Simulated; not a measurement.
# Timings for C6H2N2: r²SCAN, CCSD(T) and more

C6H2N2 (SMILES C=C=C=C(C#N)C#N) has 10 atoms, and is taken here as neutral and with spin multiplicity 1. A run at the CCSD(T)/def2-SVP level (122 basis functions) finished in 25 s, on 2 threads of an Intel Xeon at 2.7 GHz. Every run below took under a minute.

Neighbour distances: C–N 1.16 Å, C–C 1.27 to 1.44 Å, C–H 1.10 Å. Single points, run with an electronic-structure code. Hardware for each run: 2 threads of an Intel Xeon at 2.7 GHz.

| Method | Basis | Energy (hartree) | Correlation energy (hartree) | Wall time | Notes |
| --- | --- | --- | --- | --- | --- |
| MP2 | def2-TZVPP (276 functions) | −338.52973 | −1.26956 | 14 s | 8 frozen orbitals |
| CCSD(T) | def2-SVP (122 functions) | −338.01086 | −1.13533 | 25 s | 8 frozen orbitals |

No cost ratio is given, since the runs differ in settings.

Another geometry was used too. Neighbour distances: C–N 1.15 Å, C–C 1.25 to 1.41 Å, C–H 1.08 Å. Single point, run with an electronic-structure code. Settings: def2-SVP (122 functions); no search from other starts. r²SCAN-D4 took 1.7 s on 2 threads of an Intel Xeon at 2.7 GHz. Result: energy −338.74595 hartree.

The CCSD(T)/def2-SVP run was launched with `dft run input.yaml --threads 2 --pin off --max-ram 4350MiB --events-out events.jsonl --progress --plain --runs-dir runs`.

Times are wall-clock times, each measured once on a shared host, where other jobs can slow it. The times of the program are those of a development build of December 2026. Unless noted, its times include a search for a lower state from other starts. Results belong to these settings; their convergence is not shown here.
